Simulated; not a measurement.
# The cost of calculations on GaNH5O2F

GaNH5O2F has 10 atoms, and is taken here as neutral and with spin multiplicity 1. A geometry optimisation at the r²SCANh/def2-SVP level (113 basis functions) needed 40 s, on 4 threads of an Arm Neoverse V2.

Neighbour distances at the start include: Ga–O 1.77 Å, Ga–N 1.90 Å, F–H 0.93 Å, O–H 0.96 Å. No bond of normal length joins GaNH4O2 and HF, which come within 2.25 Å. Geometry optimisation, run with an electronic-structure code. Settings: def2-SVP (113 functions). r²SCANh took 40 s on 4 threads of an Arm Neoverse V2. Result: energy −2232.37873 hartree, dipole 3.97 D.

Neighbour distances at the start include: Ga–O 1.80 to 1.81 Å, Ga–N 1.83 Å, F–H 0.93 Å, O–H 0.97 Å. No bond of normal length joins GaNH4O2 and HF, which come within 2.20 Å. Geometry optimisation, computed with an electronic-structure code. Settings: def2-SVP (113 functions). PBE took 21 s on 4 threads of an AMD EPYC 9R45 (Zen 5). Result: energy −2231.92024 hartree, dipole 2.00 D.

The r²SCANh run was launched with `dft run input.yaml --threads 4 --pin off --max-ram 5120MiB --backend cpu --events-out ev --progress --plain --runs-dir out`.

Each time is the wall time of a single run on a host shared with other jobs, which makes it rough. The times of the program are those of a development build of December 2026. Unless noted, its times include a search for a lower state from other starts. Results belong to these settings; their convergence is not shown here.
